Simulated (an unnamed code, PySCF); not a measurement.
# C3H9NOSi2 at 3 levels of theory: results, times and hardware

C3H9NOSi2 (SMILES N#CC([SiH3])CO[SiH3]) has 16 atoms, and is taken here as neutral and with spin multiplicity 1.

Neighbour distances include: Si–O 1.63 Å, Si–C 1.93 Å, C–O 1.40 Å, C–N 1.15 Å. Single points, run with the unnamed code. Hardware for each run: 4 threads of an Arm Neoverse V1.
- r²SCAN-D4 (def2-SVP, 151 functions; no search from other starts): 2.2 s; energy −828.11753 hartree
- HF (STO-3G, 52 functions): 0.22 s; energy −816.25011 hartree

No ratio is drawn from the two times, since the runs differ in settings.

Neighbour distances include: Si–O 1.63 Å, Si–C 1.93 Å, C–O 1.40 Å, C–N 1.15 Å. NMR calculation with field gradients and fields on a grid, run with PySCF 2.14.0 (with in-house routines). Settings: pcSseg-1 (178 functions); density fitting; PBE0. Result: mean C shielding 118.1 ppm, mean H shielding 27.56 ppm, HOMO–LUMO gap 8.44 eV.

The r²SCAN-D4/def2-SVP run was launched with `dft run input.yaml --threads 4 --pin off --max-ram 7830MiB --events-out events.jsonl --progress --plain --runs-dir runs`.

Times are wall-clock times, each measured once on a host shared with other jobs, which makes it rough. The times of the unnamed code are those of a development build of December 2026. Unless noted, its times include a search for a lower state from other starts. Results belong to these settings; their convergence is not shown here.
